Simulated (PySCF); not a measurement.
What PBE0 and B3LYP cost for C2H18O2Si6

C2H18O2Si6 (SMILES C[SiH]([SiH3])[SiH](O[SiH3])[SiH](C)O[SiH3]) has 28 atoms, and is taken here as neutral and with spin multiplicity 1. An NMR calculation at the B3LYP/6-31G* level (200 basis functions) needed 93 s in PySCF, on 1 thread of an Arm Neoverse V1. Every run below took under five minutes.

Neighbour distances include: Si–Si 2.30 to 2.35 Å, Si–O 1.61 to 1.64 Å, Si–C 1.91 to 1.92 Å, Si–H 1.46 to 1.49 Å. NMR calculation with field gradients and fields on a grid, computed with PySCF 2.14.0 (with in-house routines). Settings: 6-31G* (200 functions); density fitting. B3LYP took 93 s on 1 thread of an Arm Neoverse V1. Result: mean C shielding 193.9 ppm, mean H shielding 29.15 ppm, HOMO–LUMO gap 5.92 eV.

Another geometry was used too. Neighbour distances include: Si–Si 2.34 to 2.37 Å, Si–O 1.65 to 1.69 Å, Si–C 1.92 to 1.93 Å, Si–H 1.45 to 1.48 Å. NMR calculation, computed with PySCF 2.14.0 (with in-house routines). Settings: 6-31G* (200 functions); density fitting. PBE0 took 62 s on 1 thread of an Arm Neoverse V1. Result: mean C shielding 196.2 ppm, mean H shielding 28.87 ppm, HOMO–LUMO gap 6.39 eV.

Each time is the wall time of a single run on a shared host, where other jobs can slow it. Results belong to these settings; their convergence is not shown here.
